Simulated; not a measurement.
Timings for BiI3: PBE, CCSD(T) and more

BiI3 has 4 atoms, and is taken here with a charge of +1 and with spin multiplicity 2. A run at the CCSD(T)/def2-SVP level (104 basis functions) took 72 s, on 4 threads of an Arm Neoverse V1, building on an earlier run.

Neighbour distances: Bi–I 2.85 Å. Single points, computed with an electronic-structure code. Settings: unrestricted; no search from other starts; core potential; started from an earlier run. Each run used 4 threads of an Arm Neoverse V1.

Method     Basis                      Energy (hartree)  Correlation energy (hartree)  Wall time  Notes
PBE-D4     def2-TZVP (200 functions)  −1107.59807       –                             17 s
r²SCAN-D4  def2-TZVP (200 functions)  −1108.03453       –                             59 s
PBE0-D4    def2-TZVP (200 functions)  −1107.62419       –                             55 s
CCSD(T)    def2-SVP (104 functions)   −1103.81000       −0.49794                      72 s       16 frozen orbitals

No ratio to PBE-D4/def2-TZVP is drawn for r²SCAN-D4/def2-TZVP, PBE0-D4/def2-TZVP or CCSD(T)/def2-SVP, because of different settings or a start from an earlier run. ⟨S²⟩ of the unrestricted determinant reaches 0.90, against 0.75 for a pure spin state.

The CCSD(T)/def2-SVP run was launched with:
    dft run in.yaml --threads 4 --pin off --events-out ev --progress --plain --max-ram 3916MiB

Times are wall-clock times, each measured once on a host shared with other jobs, which makes it rough. The times of the program are those of a development build of December 2026. The results hold for the settings shown, and need not be converged.
